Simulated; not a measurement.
The cost of calculations on LaRu3Si2

The system is a crystal of composition LaRu3Si2. A relaxation of cell and atoms at the r²SCAN level (6 atoms, 9×9×10 k mesh) finished in 2.6 min, on 4 threads of an Arm Neoverse V1. Every run below took under five minutes.

Starting cell: 6 atoms, space group P6/mmm, edges of 5.799, 5.799 and 3.492 Å, angles of 90°, 90° and 120°, 16.95 Å³ per atom. Relaxations of cell and atoms, run with an electronic-structure code. Settings: a 9×9×10 k mesh; no spin polarisation.

Method  Basis        Relaxed volume (Å³/atom)  Gap (eV)  Wall time  Hardware                     Notes
PBE     PAW, 420 eV  16.86                     none      2.1 min    2 threads, AMD EPYC (Zen 3)  also fields on a grid
PBEsol  PAW, 420 eV  16.32                     none      2.6 min    2 threads, AMD EPYC (Zen 3)  also fields on a grid
r²SCAN  PAW, 500 eV  16.67                     none      2.6 min    4 threads, Arm Neoverse V1

No ratio to PBE is drawn for r²SCAN, since the runs differ in hardware and settings.

The r²SCAN run was launched with:
    dft run input.yaml --threads 4 --pin off --max-ram 10240MiB --backend cpu --events-out ev --progress --plain --runs-dir out

Times are wall-clock times, each measured once on a shared host, where other jobs can slow it. The program was a development build of December 2026, and later builds may differ in speed. The results hold for the settings shown, and need not be converged.
